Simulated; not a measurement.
# NaEuO2 at 2 levels of theory: results, times and hardware

The system is a crystal of composition NaEuO2. A run at the HSE06 level (4 atoms, 6×6×6 k mesh) took 3.2 min, on 2 threads of an Arm Neoverse V2, building on an earlier run. Every run below took under five minutes.

Cell: 4 atoms, space group R-3m, edges of 5.943 Å, angles of 34.4°, 14.96 Å³ per atom. Single points with forces, stress and populations, run with an electronic-structure code. Settings: plane waves to 420 eV with PAW. Hardware for each run: 2 threads of an Arm Neoverse V2.
- PBE+U (8×8×8 mesh; U = 6 eV on Eu; no spin polarisation): 12 s; no gap, pressure −1.3 GPa, largest force 0.098 eV/Å
- HSE06 (6×6×6 mesh; spin-polarised; started from an earlier run; also fields on a grid): 3.2 min; gap 3.24 eV, pressure −3.0 GPa, largest force 0.259 eV/Å, net moment 6.00 μB

No cost ratio is given, since the runs differ in settings.

The HSE06 run was launched with `dft run input.yaml --threads 2 --pin off --max-ram 2662MiB --backend cpu --events-out ev --progress --plain --runs-dir out`.

Each time is the wall time of a single run on a host shared with other jobs, which makes it rough. The program was a development build of December 2026, and later builds may differ in speed. With spin, its times can include a search for a lower state. Gaps are read on the k mesh, which can miss the band edges. The results hold for the settings shown, and need not be converged.
